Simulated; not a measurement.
# BSiNH4S: results and run times by method

BSiNH4S (SMILES B[Si](=N)S) has 8 atoms, and is taken here as neutral and with spin multiplicity 1. A run at the CCSD(T)/def2-TZVPP level (202 basis functions) needed 71 s, on 2 threads of an Arm Neoverse V2. Every run below took under five minutes.

Neighbour distances include: Si–S 2.13 Å, Si–N 1.60 Å, B–Si 2.00 Å, S–H 1.34 Å. Single points, computed with an electronic-structure code. Settings: def2-TZVPP (202 functions). Each run used 2 threads of an Arm Neoverse V2.
- PBE-D4: 2.5 s; energy −769.29623 hartree
- r²SCAN-D4: 5.5 s; energy −769.61808 hartree
- B3LYP-D4: 3.4 s; energy −769.77596 hartree
- PBE0-D4: 3.8 s; energy −769.35863 hartree, HOMO–LUMO gap 4.03 eV
- ωB97M-V: 11 s; energy −769.63694 hartree
- CCSD(T) (12 frozen orbitals): 71 s; energy −768.62053 hartree, correlation energy −0.67083 hartree

At the same numerical settings on the same kind of machine, r²SCAN-D4 took about 2.2 times as long as PBE-D4, ωB97M-V about 4.5 times and CCSD(T) about 29 times.

The CCSD(T) run was launched with `dft run in.yaml --threads 2 --pin off --events-out ev --progress --plain --max-ram 4352MiB`.

Times are wall-clock times, each measured once on a host shared with other jobs, which makes it rough. The times of the program are those of a development build of December 2026. Unless noted, its times include a search for a lower state from other starts. The results hold for the settings shown, and need not be converged.
